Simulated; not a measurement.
Li32PF31 at 2 levels of theory: results, times and hardware

The system is a supercell of composition Li32PF31 with a charge of +1 per cell. A run at the HSE06 level (64 atoms, 1×1×1 shifted k mesh) took 14 s, on one NVIDIA GB200 GPU and 8 threads of an Arm Neoverse V2. Every run below took under a minute.

Cell: 64 atoms, edges of 8.015 Å, angles of 90°, 8.05 Å³ per atom. Single point with forces, populations and analysis of states, computed with an electronic-structure code. Settings: plane waves to 420 eV with PAW; a 1×1×1 shifted k mesh; spin-polarised; symmetry off; total moment held. HSE06 took 14 s on one NVIDIA GB200 GPU and 8 threads of an Arm Neoverse V2. Result: gap 2.60 eV, largest force 0.152 eV/Å, net moment 1.00 μB.

Starting cell: 64 atoms, edges of 8.015 Å, angles of 90°, 8.05 Å³ per atom. Its atoms' positions may differ from those above. Relaxation of the atoms, run with an electronic-structure code. Further output: populations. Settings: plane waves to 420 eV with PAW; a 1×1×1 shifted k mesh; spin-polarised; symmetry off. PBEsol took 38 s on 7 threads of an Arm Neoverse V2. Result: gap 1.88 eV, net moment 3.00 μB.

The HSE06 run was launched with:
    dft run in.yaml --threads 8 --pin off --max-ram 118750MiB --runs-dir r --events-out ev --progress --plain --backend cuda --devices 0, --max-vram 170GiB

Each time is the wall time of a single run on a shared host, where other jobs can slow it. Other jobs may have used the GPU too. The program was a development build of December 2026, and later builds may differ in speed. With spin, its times can include a search for a lower state. Gaps lie between the cell's highest filled and lowest empty level on the k mesh. The 1×1×1 mesh is coarse, and a denser one would cost more. Results belong to these settings; their convergence is not shown here.
